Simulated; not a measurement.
# How long does RPA@PBE take for Mo3H6S8?

Mo3H6S8 has 17 atoms, and is taken here as neutral and with spin multiplicity 3, which need not be its ground state. A run at the RPA@PBE/def2-TZVP level (452 basis functions) needed 8.0 s, on one NVIDIA H100 GPU and 2 threads of an AMD EPYC 7R13 (Zen 3), building on an earlier run.

Neighbour distances: Mo–Mo 2.33 to 3.11 Å, Mo–S 2.15 to 2.45 Å, S–H 1.36 to 1.41 Å. Single points, computed with an electronic-structure code. Settings: def2-TZVP (452 functions); unrestricted; no search from other starts; core potential; started from an earlier run. Each run used one NVIDIA H100 GPU and 2 threads of an AMD EPYC 7R13 (Zen 3).

| Method | Energy (hartree) | Correlation energy (hartree) | Wall time | Notes |
| --- | --- | --- | --- | --- |
| BLYP-D4 | −3394.31494 | – | 6.0 s | density fitting |
| PBE-D4 | −3393.10856 | – | 4.4 s | density fitting |
| r²SCAN-D4 | −3394.23559 | – | 7.5 s | density fitting |
| PBE0-D4 | −3393.17163 | – | 4.9 s | density fitting |
| r²SCAN0-D4 | −3393.98414 | – | 8.0 s | density fitting |
| PBE-QIDH | −3392.16919 | – | 8.5 s | 40 frozen orbitals; density fitting |
| MP2 | −3389.44194 | −2.79304 | 7.5 s | 40 frozen orbitals |
| RPA@PBE | −3390.70428 | −4.32802 | 8.0 s | 40 frozen orbitals |

No ratio to PBE-D4 is drawn for the higher levels, because of different settings or a start from an earlier run. ⟨S²⟩ of the unrestricted determinant reaches 4.17, against 2.00 for a pure spin state.

The RPA@PBE run was launched with `dft run in.yaml --threads 2 --pin off --events-out ev --progress --plain --max-ram 32768MiB --backend cuda --devices 0, --max-vram 18GiB`.

Times are wall-clock times, each measured once on a shared host, where other jobs can slow it. Other jobs may have used the GPU too. The times of the program are those of a development build of December 2026. Results belong to these settings; their convergence is not shown here.
